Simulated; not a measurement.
# How long does CCSDT(Q) take for CH2As?

CH2As has 4 atoms, and is taken here as neutral and with spin multiplicity 4, which need not be its ground state. A run at the CCSDT(Q)/cc-pVDZ level (51 basis functions) needed 69 s, on 1 thread of an AMD EPYC. Every run below took under five minutes.

Neighbour distances: C–As 1.80 Å, As–H 1.50 Å. Single points, computed with an electronic-structure code. Settings: cc-pVDZ (51 functions). Each run used 1 thread of an AMD EPYC.

| Method | Energy (hartree) | Correlation energy (hartree) | Dipole (D) | Wall time | Notes |
| --- | --- | --- | --- | --- | --- |
| BLYP | −2274.87503 | – | – | 24 s | unrestricted |
| PBE | −2274.45721 | – | – | 21 s | unrestricted |
| r²SCAN | −2274.82283 | – | 1.34 | 34 s | unrestricted; also forces |
| HF | −2272.95819 | – | – | 8.5 s | unrestricted |
| B3LYP | −2274.88894 | – | – | 14 s | unrestricted |
| BHLYP | −2274.80854 | – | – | 8.0 s | unrestricted |
| PBE0 | −2274.52914 | – | 4.13 | 7.0 s | unrestricted; also forces |
| B2PLYP | −2274.37686 | – | – | 11 s | 15 frozen orbitals; unrestricted |
| MP2 | −2292.56495 | −0.19648 | – | 19 s | 10 frozen orbitals; restricted open-shell; scalar-relativistic |
| RPA@PBE | −2273.28112 | −0.36962 | – | 34 s | 15 frozen orbitals; unrestricted |
| CCSD(T) | −2273.17133 | −0.21314 | – | 39 s | 15 frozen orbitals; unrestricted; also forces |
| CCSDT(Q) | −2273.17306 | −0.21486 | – | 69 s | 15 frozen orbitals; unrestricted |

No ratio to PBE is drawn for the higher levels, because of different settings or searches for a lower state. CCSDT(Q) lies 1.73 millihartree below CCSD(T). A busy host probably lengthened the runs of HF and MP2.

The CCSDT(Q) run was launched with `dft run in.yaml --threads 1 --pin off --events-out ev --progress --plain --max-ram 2393MiB`.

Times are wall-clock times, each measured once on a shared host, where other jobs can slow it. The program was a development build of December 2026, and later builds may differ in speed. Unless noted, its times include a search for a lower state from other starts. Results belong to these settings; their convergence is not shown here.
